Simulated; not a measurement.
# PS15O48 at 2 levels of theory: results, times and hardware

The system is a supercell of composition PS15O48 with a charge of −1 per cell. A run at the r²SCAN level (64 atoms, 2×3×2 k mesh) finished in 3.3 min, on 4 threads of an Intel Xeon Platinum 8259CL (Cascade Lake).

Starting cell: 64 atoms, edges of 12.400, 8.120 and 9.310 Å, angles of 90°, 109.8° and 90°, 13.78 Å³ per atom. Relaxation of the atoms, computed with an electronic-structure code. Further output: populations and field gradients. Settings: plane waves to 420 eV with PAW; a 2×3×2 k mesh; no spin polarisation. PBE took 7.3 min on 4 threads of an Intel Xeon Platinum 8259CL (Cascade Lake). Result: gap 3.15 eV.

Cell: 64 atoms, edges of 12.400, 8.120 and 9.310 Å, angles of 90°, 109.8° and 90°, 13.78 Å³ per atom. Its atoms' positions may differ from those above. Single point with forces, stress, populations, fields on a grid and field gradients, run with an electronic-structure code. Settings: plane waves to 500 eV with PAW; a 2×3×2 k mesh; no spin polarisation. r²SCAN took 3.3 min on 4 threads of an Intel Xeon Platinum 8259CL (Cascade Lake). Result: gap 3.72 eV, largest force 0.940 eV/Å.

The forces show that the atoms are well away from equilibrium.

The r²SCAN run was launched with `dft run input.yaml --threads 4 --pin off --max-ram 8192MiB --backend cpu --events-out ev --progress --plain --runs-dir out`.

Each time is the wall time of a single run on a host shared with other jobs, which makes it rough. The times of the program are those of a development build of December 2026. Gaps lie between the cell's highest filled and lowest empty level on the k mesh. The results hold for the settings shown, and need not be converged.
